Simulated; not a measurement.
# How long does PBE0 take for C46H30S12Si2?

C46H30S12Si2 has 90 atoms, and is taken here with a charge of +1 and with spin multiplicity 2. A run at the PBE0-D4/def2-SVP level (1046 basis functions) needed 22 s, on one NVIDIA H100 GPU and 11 threads of an AMD EPYC 7R13 (Zen 3). Every run below took under a minute.

Neighbour distances: C–S 1.73 to 1.77 Å, Si–C 1.84 to 1.88 Å, C–C 1.23 to 1.44 Å, C–H 1.09 to 1.10 Å. Single points, run with an electronic-structure code. Settings: def2-SVP (1046 functions); unrestricted; no search from other starts; density fitting. Hardware for each run: one NVIDIA H100 GPU and 11 threads of an AMD EPYC 7R13 (Zen 3).
- PBE-D4 (started from an earlier run): 13 s; energy −7120.74129 hartree
- B97M-V (started from an earlier run): 17 s; energy −7123.85971 hartree
- PBE0-D4: 22 s; energy −7121.26900 hartree

No ratio to PBE-D4 is drawn for B97M-V or PBE0-D4, because of different settings or a start from an earlier run.

The PBE0-D4 run was launched with `dft run in.yaml --threads 11 --pin off --events-out ev --progress --plain --max-ram 174080MiB --backend cuda --devices 0, --max-vram 75GiB`.

Times are wall-clock times, each measured once on a shared host, where other jobs can slow it. The program was a development build of December 2026, and later builds may differ in speed. The results hold for the settings shown, and need not be converged.
